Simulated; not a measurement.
# Timings for CH5AlClNSSi: LDA, CCSD(T) and more

CH5AlClNSSi has 11 atoms, and is taken here as neutral and with spin multiplicity 1. A run at the CCSD(T)/def2-TZVPP level (300 basis functions) finished in 2.9 min, on 4 threads of an Intel Xeon 6975P-C (Granite Rapids).

Neighbour distances include: Si–Cl 2.08 Å, Si–S 2.16 Å, Al–S 2.77 Å, Al–Si 2.39 Å. Single points, run with an electronic-structure code. Each run used 4 threads of an Intel Xeon 6975P-C (Granite Rapids).

| Method | Basis | Energy (hartree) | Correlation energy (hartree) | HOMO–LUMO gap (eV) | Dipole (D) | Wall time | Notes |
| --- | --- | --- | --- | --- | --- | --- | --- |
| LDA | def2-TZVPP (300 functions) | −1480.50248 | – | 3.78 | – | 1.4 s |  |
| BLYP-D4 | def2-TZVPP (300 functions) | −1486.36169 | – | 3.88 | – | 2.3 s |  |
| B97M-V | def2-TZVPP (300 functions) | −1486.02497 | – | 4.25 | – | 6.5 s |  |
| r²SCAN-D4 | def2-TZVPP (300 functions) | −1486.22557 | – | 4.26 | 3.85 | 4.2 s | also forces |
| HF | cc-pVTZ (266 functions) | −1483.31826 | – | – | – | 1.5 s |  |
| HSE06-D4 | def2-TZVPP (300 functions) | −1485.72747 | – | 4.93 | – | 3.6 s |  |
| LC-ωPBE | def2-TZVPP (300 functions) | −1485.90430 | – | 10.23 | – | 2.7 s |  |
| PBE0-D4 | def2-TZVPP (300 functions) | −1485.76059 | – | 5.69 | – | 3.4 s |  |
| PBE-QIDH | def2-TZVPP (300 functions) | −1485.39310 | – | – | – | 5.0 s | 22 frozen orbitals |
| MP2 | def2-QZVPP (544 functions) | −1484.36060 | −1.01267 | – | – | 20 s | 22 frozen orbitals |
| RPA@PBE | def2-TZVPP (300 functions) | −1484.78922 | −1.56129 | – | – | 4.6 s | 22 frozen orbitals |
| CCSD(T) | def2-TZVPP (300 functions) | −1484.34384 | −1.04003 | – | – | 2.9 min | 22 frozen orbitals |

On like hardware and at like settings, PBE-QIDH/def2-TZVPP took about 3.7 times as long as LDA/def2-TZVPP, RPA@PBE/def2-TZVPP about 3.4 times and CCSD(T)/def2-TZVPP about 130 times. No ratio to LDA/def2-TZVPP is drawn for r²SCAN-D4/def2-TZVPP or MP2/def2-QZVPP, since the runs differ in settings.

The CCSD(T)/def2-TZVPP run was launched with `dft run in.yaml --threads 4 --pin off --events-out ev --progress --plain --max-ram 10444MiB`.

Each time is the wall time of a single run on a host shared with other jobs, which makes it rough. The times of the program are those of a development build of December 2026. Unless noted, its times include a search for a lower state from other starts. Results belong to these settings; their convergence is not shown here.
